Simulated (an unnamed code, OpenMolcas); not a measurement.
# The cost of calculations on C2H4F2

C2H4F2 has 8 atoms, and is taken here with a charge of −1 and with spin multiplicity 2. A run at the PBE0/def2-TZVPD level (190 basis functions) finished in 38 s in the unnamed code, on 1 thread of an AMD EPYC (Zen 3).

Neighbour distances: C–F 1.36 Å, C–C 1.49 Å, C–H 1.09 to 1.10 Å. Single point, run with the unnamed code. Settings: def2-TZVPD (190 functions); unrestricted; no search from other starts. PBE0 took 38 s on 1 thread of an AMD EPYC (Zen 3). Result: energy −278.09694 hartree.

Another geometry was used too. Neighbour distances: C–F 1.36 Å, C–C 1.50 Å, C–H 1.09 to 1.10 Å. Single point with forces, run with OpenMolcas 26.06. Settings: cc-pVTZ (176 functions); unrestricted; RICD fitting; M06-L. Result: energy −278.24590 hartree.

The highest filled level lies above zero in at least one run, where the extra charge is then held only by the finite basis.

The PBE0/def2-TZVPD run was launched with `dft run input.yaml --threads 1 --pin off --max-ram 2610MiB --events-out events.jsonl --progress --plain --runs-dir runs`.

Times are wall-clock times, each measured once on a shared host, where other jobs can slow it. The unnamed code was a development build of December 2026, and later builds may differ in speed. Results belong to these settings; their convergence is not shown here.
